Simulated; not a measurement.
# What r²SCAN and CCSD(T) cost for TiN3H6F

TiN3H6F (SMILES [NH2][Ti]([NH2])([NH2])[F]) has 11 atoms, and is taken here as neutral and with spin multiplicity 3, which need not be its ground state. A run at the CCSD(T)/def2-SVP level (117 basis functions) finished in 4.6 min, on 2 threads of an Arm Neoverse N1. Every run below took under five minutes.

Neighbour distances: Ti–F 1.80 Å, Ti–N 1.91 to 2.04 Å, N–H 1.02 Å. Single points, run with an electronic-structure code. Settings: unrestricted. Each run used 2 threads of an Arm Neoverse N1.

| Method | Basis | Energy (hartree) | Correlation energy (hartree) | Wall time | Notes |
| --- | --- | --- | --- | --- | --- |
| MP2 | def2-TZVPP (272 functions) | −1116.18326 | −1.26477 | 3.1 min | 9 frozen orbitals |
| CCSD(T) | def2-SVP (117 functions) | −1115.49207 | −1.02411 | 4.6 min | 9 frozen orbitals |

No cost ratio is given, since the runs differ in settings.

Another geometry was used too. Neighbour distances: Ti–F 1.77 Å, Ti–N 1.87 Å, N–H 1.02 Å. Single point, run with an electronic-structure code. Settings: def2-TZVPD (253 functions); unrestricted. PBE0 took 4.5 min on 2 threads of an Arm Neoverse N1. Result: energy −1116.83012 hartree.

Another geometry was used too. Neighbour distances: Ti–F 1.78 Å, Ti–N 1.92 to 1.97 Å, N–H 1.02 to 1.03 Å. Single point, computed with an electronic-structure code. Settings: def2-SVP (117 functions); unrestricted; no search from other starts. r²SCAN-D4 took 12 s on 2 threads of an Arm Neoverse N1. Result: energy −1116.76951 hartree.

The CCSD(T)/def2-SVP run was launched with `dft run input.yaml --threads 2 --pin off --max-ram 5220MiB --events-out events.jsonl --progress --plain --runs-dir runs`.

Each time is the wall time of a single run on a host shared with other jobs, which makes it rough. The times of the program are those of a development build of December 2026. Unless noted, its times include a search for a lower state from other starts. The results hold for the settings shown, and need not be converged.
